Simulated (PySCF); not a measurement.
# How long does PBE0 take for C4H6O?

C4H6O has 11 atoms, and is taken here with a charge of +1 and with spin multiplicity 2. A run at the PBE0/6-311+G** level (146 basis functions) finished in 30 s in PySCF, on 1 thread of an Intel Xeon Platinum 8488C (Sapphire Rapids).

Neighbour distances: C–O 1.21 Å, C–C 1.34 to 1.49 Å, C–H 1.09 to 1.12 Å. Single points, computed with PySCF 2.14.0 (with in-house routines). Settings: unrestricted; density fitting. Each one ran with 1 thread of an Intel Xeon Platinum 8488C (Sapphire Rapids).

| Method | Basis | Energy (hartree) | Wall time |
| --- | --- | --- | --- |
| PBE0 | 6-311+G** (146 functions) | −230.66287 | 30 s |
| ωB97X-D3(BJ) | ma-def2-TZVP (211 functions) | −231.04783 | 56 s |

No cost ratio is given, since the runs differ in settings.

Times are wall-clock times, each measured once on a shared host, where other jobs can slow it. The results hold for the settings shown, and need not be converged.
